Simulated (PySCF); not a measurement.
# TbH5O4: results and run times by method

TbH5O4 has 10 atoms, and is taken here with a charge of +1 and with spin multiplicity 1. A run at the B3LYP level (111 basis functions) finished in 8.0 s in PySCF, on 2 threads of an Arm Neoverse V1, building on an earlier run. Every run below took under ten seconds.

Neighbour distances: Tb–O 1.94 to 2.32 Å, O–H 0.96 to 0.97 Å. Single points with forces, run with PySCF 2.14.0. Settings: Tb lcecp-2-SVP with ECP53, O def2-SVP, H def2-SVP (111 functions); density fitting; 7 f electrons in the core, outside the multiplicity; started from an earlier run. Each run used 2 threads of an Arm Neoverse V1.

| Method | Energy (hartree) | HOMO–LUMO gap (eV) | Wall time |
| --- | --- | --- | --- |
| BP86 | −347.10548 | 5.74 | 9.4 s |
| B3LYP | −347.04348 | 7.49 | 8.0 s |

No cost ratio is given, because of a start from an earlier run.

The B3LYP run was launched with `OMP_NUM_THREADS=2 python run.py`.

Each time is the wall time of a single run on a shared host, where other jobs can slow it. Results belong to these settings; their convergence is not shown here.
